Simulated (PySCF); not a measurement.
# The cost of calculations on GaNH4S2

GaNH4S2 (SMILES [NH2][Ga]([SH])[SH]) has 8 atoms, and is taken here as neutral and with spin multiplicity 1. A run at the B2PLYP/def2-SVPD level (144 basis functions) finished in 72 s in PySCF, on 1 thread of an Intel Xeon at 2.5 GHz (Skylake/Cascade Lake). Every run below took under five minutes.

Neighbour distances: Ga–S 2.20 Å, Ga–N 1.81 Å, S–H 1.34 Å, N–H 1.01 Å. Single points, computed with PySCF 2.14.0. Hardware for each run: 1 thread of an Intel Xeon at 2.5 GHz (Skylake/Cascade Lake).
- TPSS (6-31G*, 90 functions; also forces): 2.1 min; energy −2778.20779 hartree, HOMO–LUMO gap 4.67 eV, dipole 0.59 D
- HF (def2-SVP, 102 functions; also forces): 30 s; energy −2774.65276 hartree, HOMO–LUMO gap 13.16 eV, dipole 0.47 D
- B3LYP (6-31G*, 90 functions; also forces): 96 s; energy −2778.24310 hartree, HOMO–LUMO gap 6.13 eV, dipole 0.55 D
- PBE0 (def2-SVP, 102 functions; also forces): 75 s; energy −2777.36254 hartree, HOMO–LUMO gap 7.01 eV, dipole 0.47 D
- B2PLYP (def2-SVPD, 144 functions; 20 frozen orbitals): 72 s; energy −2777.28141 hartree

On like hardware and at like settings, B3LYP/6-31G* took about 0.76 times as long as TPSS/6-31G*. A ratio under one can come from fewer iterations or a quieter host. No ratio to TPSS/6-31G* is drawn for PBE0/def2-SVP or B2PLYP/def2-SVPD, since the runs differ in settings.

The B2PLYP/def2-SVPD run was launched with `OMP_NUM_THREADS=1 python calc.py`.

Each time is the wall time of a single run on a host shared with other jobs, which makes it rough. Results belong to these settings; their convergence is not shown here.
